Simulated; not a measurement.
Timings for Lu2MoAu2N: PBE and r²SCAN

The system is a crystal of composition Lu2MoAu2N. A run at the r²SCAN level (6 atoms, 12×12×4 k mesh) finished in 24 s, on 1 thread of an AMD EPYC 9R45 (Zen 5).

Starting cell: 6 atoms, space group P-3m1, edges of 3.200, 3.200 and 12.400 Å, angles of 90°, 90° and 120°, 18.33 Å³ per atom. Relaxation of cell and atoms, computed with an electronic-structure code. Further output: populations. Settings: plane waves to 420 eV with PAW; a 6×6×2 k mesh; spin-polarised. PBE took 44 s on 1 thread of an AMD EPYC 9R45 (Zen 5). Result: relaxed volume 17.84 Å³/atom, no gap.

Another cell: 6 atoms, space group P-3m1, edges of 3.245, 3.245 and 11.727 Å, angles of 90°, 90° and 120°, 17.82 Å³ per atom. Single point with forces and stress, computed with an electronic-structure code. Settings: plane waves to 500 eV with PAW; a 12×12×4 k mesh; no spin polarisation. r²SCAN took 24 s on 1 thread of an AMD EPYC 9R45 (Zen 5). Result: no gap, pressure −2.4 GPa, largest force 0.079 eV/Å.

The r²SCAN run was launched with:
    dft run input.yaml --threads 1 --pin off --max-ram 2560MiB --backend cpu --events-out ev --progress --plain --runs-dir out

Each time is the wall time of a single run on a host shared with other jobs, which makes it rough. The times of the program are those of a development build of December 2026. Some runs may not have reached the lowest state. The results hold for the settings shown, and need not be converged.
